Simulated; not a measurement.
# Timings for Si4H4O: HF and r²SCAN

Si4H4O (SMILES o1[siH][siH][siH][siH]1) has 9 atoms, and is taken here as neutral and with spin multiplicity 1. A run at the r²SCAN-D4/def2-SVP level (106 basis functions) finished in 1.5 s, on 2 threads of an Intel Xeon 6975P-C (Granite Rapids). Every run below took under ten seconds.

Neighbour distances: Si–Si 2.28 to 2.31 Å, Si–O 1.58 to 1.75 Å, Si–H 1.47 to 1.52 Å. Single points, computed with an electronic-structure code. Each run used 2 threads of an Intel Xeon 6975P-C (Granite Rapids).
- r²SCAN-D4 (def2-SVP, 106 functions; no search from other starts): 1.5 s; energy −1234.97964 hartree, HOMO–LUMO gap 1.60 eV
- HF (STO-3G, 45 functions): 0.18 s; energy −1218.44199 hartree

No ratio is drawn from the two times, since the runs differ in settings.

The r²SCAN-D4/def2-SVP run was launched with `dft run input.yaml --threads 2 --pin off --max-ram 4350MiB --events-out events.jsonl --progress --plain --runs-dir runs`.

Times are wall-clock times, each measured once on a host shared with other jobs, which makes it rough. The times of the program are those of a development build of December 2026. Unless noted, its times include a search for a lower state from other starts. The results hold for the settings shown, and need not be converged.
